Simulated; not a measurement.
# Sn12O23F: results and run times by method

The system is a supercell of composition Sn12O23F. A run at the r²SCAN level (36 atoms, 3×3×2 k mesh) needed 3.8 min, on 4 threads of an Arm Neoverse V1. Every run below took under five minutes.

Starting cell: 36 atoms, edges of 6.701, 6.701 and 9.559 Å, angles of 90°, 11.92 Å³ per atom. Relaxation of the atoms, run with an electronic-structure code. Further output: populations and field gradients. Settings: plane waves to 420 eV with PAW; a 3×3×2 k mesh; spin-polarised. PBE took 4.0 min on 4 threads of an Arm Neoverse V1. Result: no gap.

Cell: 36 atoms, edges of 6.701, 6.701 and 9.559 Å, angles of 90°, 11.92 Å³ per atom. Its atoms' positions may differ from those above. Single point with forces, stress, populations, fields on a grid and field gradients, run with an electronic-structure code. Settings: plane waves to 500 eV with PAW; a 3×3×2 k mesh; spin-polarised. r²SCAN took 3.8 min on 4 threads of an Arm Neoverse V1. Result: no gap, pressure 7.2 GPa, largest force 0.062 eV/Å.

The r²SCAN run was launched with `dft run input.yaml --threads 4 --pin off --max-ram 8192MiB --backend cpu --events-out ev --progress --plain --runs-dir out`.

Each time is the wall time of a single run on a host shared with other jobs, which makes it rough. The program was a development build of December 2026, and later builds may differ in speed. With spin, its times can include a search for a lower state. Some runs may not have reached the lowest state. Results belong to these settings; their convergence is not shown here.
